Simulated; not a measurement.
# The cost of calculations on GeSi46C48

The system is a supercell of composition GeSi46C48 with a charge of −1 per cell. A run at the HSE06 level (95 atoms, 1×1×1 shifted k mesh) took 57 s, on one NVIDIA H100 GPU and 4 threads of an AMD EPYC 7R13 (Zen 3).

Cell: 95 atoms, edges of 9.234, 10.663 and 10.076 Å, angles of 90°, 10.44 Å³ per atom. Single point with forces, populations, fields on a grid and analysis of states, computed with an electronic-structure code. Settings: plane waves to 420 eV with PAW; a 1×1×1 shifted k mesh; spin-polarised; symmetry off. HSE06 took 57 s on one NVIDIA H100 GPU and 4 threads of an AMD EPYC 7R13 (Zen 3). Result: largest force 0.297 eV/Å.

At one k point in this cell, the results of HSE06 may be off.

Starting cell: 95 atoms, edges of 9.234, 10.663 and 10.076 Å, angles of 90°, 10.44 Å³ per atom. Its atoms' positions may differ from those above. Relaxation of the atoms, computed with an electronic-structure code. Further output: populations. Settings: plane waves to 420 eV with PAW; a 1×1×1 shifted k mesh; spin-polarised; symmetry off. PBEsol took 9.6 s on one NVIDIA H100 GPU and 4 threads of an AMD EPYC 7R13 (Zen 3). Result: gap 0.57 eV, net moment 1.00 μB.

The HSE06 run was launched with `dft run in.yaml --threads 4 --pin off --max-ram 42750MiB --runs-dir r --events-out ev --progress --plain --backend cuda --devices 0, --max-vram 37GiB`.

Times are wall-clock times, each measured once on a host shared with other jobs, which makes it rough. Other jobs may have used the GPU too. The times of the program are those of a development build of December 2026. With spin, its times can include a search for a lower state. Gaps lie between the cell's highest filled and lowest empty level on the k mesh. Some runs may not have reached the lowest state. Results belong to these settings; their convergence is not shown here.
